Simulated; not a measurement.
# SiHOCl2 at 6 levels of theory: results, times and hardware

SiHOCl2 has 5 atoms, and is taken here with a charge of −1 and with spin multiplicity 1. A run at the CCSD(T)/def2-TZVPPD level (207 basis functions) needed 91 s, on 2 threads of an Arm Neoverse V2. Every run below took under five minutes.

Neighbour distances: Si–Cl 2.15 Å, Si–O 1.58 Å, O–H 1.06 Å. No bond of normal length joins SiHOCl and Cl, which come within 1.78 Å. Single points, run with an electronic-structure code. Settings: def2-TZVPPD (207 functions). Each run used 2 threads of an Arm Neoverse V2.

| Method | Energy (hartree) | Correlation energy (hartree) | HOMO–LUMO gap (eV) | Wall time | Notes |
| --- | --- | --- | --- | --- | --- |
| PBE-D4 | −1285.37747 | – | – | 2.9 s |  |
| r²SCAN-D4 | −1285.84631 | – | – | 6.0 s |  |
| B3LYP-D4 | −1286.03277 | – | – | 4.3 s |  |
| PBE0-D4 | −1285.46757 | – | 4.41 | 4.3 s |  |
| ωB97M-V | −1285.89064 | – | – | 12 s |  |
| CCSD(T) | −1284.42242 | −0.82321 | – | 91 s | 16 frozen orbitals |

On like hardware and at like settings, r²SCAN-D4 took about 2.1 times as long as PBE-D4, ωB97M-V about 4.0 times and CCSD(T) about 32 times.

The CCSD(T) run was launched with `dft run in.yaml --threads 2 --pin off --events-out ev --progress --plain --max-ram 4352MiB`.

Each time is the wall time of a single run on a shared host, where other jobs can slow it. The times of the program are those of a development build of December 2026. Unless noted, its times include a search for a lower state from other starts. Results belong to these settings; their convergence is not shown here.
